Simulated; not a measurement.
How long does CCSD(T) take for LiSiNH4?

LiSiNH4 has 7 atoms, and is taken here as neutral and with spin multiplicity 1. A run at the CCSD(T)/def2-TZVPP level (148 basis functions) finished in 18 s, on 2 threads of an Intel Xeon Platinum 8259CL (Cascade Lake).

Neighbour distances: Si–N 2.06 Å, Li–Si 2.56 Å, Si–H 1.54 Å, N–H 1.01 Å. Single points, run with an electronic-structure code. Settings: def2-TZVPP (148 functions). Each run used 2 threads of an Intel Xeon Platinum 8259CL (Cascade Lake).

Method     Energy (hartree)  Correlation energy (hartree)  HOMO–LUMO gap (eV)  Wall time  Notes
PBE-D4     −353.90516        –                             –                   2.7 s
r²SCAN-D4  −354.07465        –                             –                   4.2 s
B3LYP-D4   −354.18261        –                             –                   2.7 s
PBE0-D4    −353.93810        –                             2.35                2.8 s
ωB97M-V    −354.08165        –                             –                   8.5 s
CCSD(T)    −353.56965        −0.44559                      –                   18 s       6 frozen orbitals

With matching settings and hardware, r²SCAN-D4 took about 1.6 times as long as PBE-D4, ωB97M-V about 3.2 times and CCSD(T) about 6.6 times.

The CCSD(T) run was launched with:
    dft run in.yaml --threads 2 --pin off --events-out ev --progress --plain --max-ram 4352MiB

Each time is the wall time of a single run on a host shared with other jobs, which makes it rough. The program was a development build of December 2026, and later builds may differ in speed. Unless noted, its times include a search for a lower state from other starts. The results hold for the settings shown, and need not be converged.
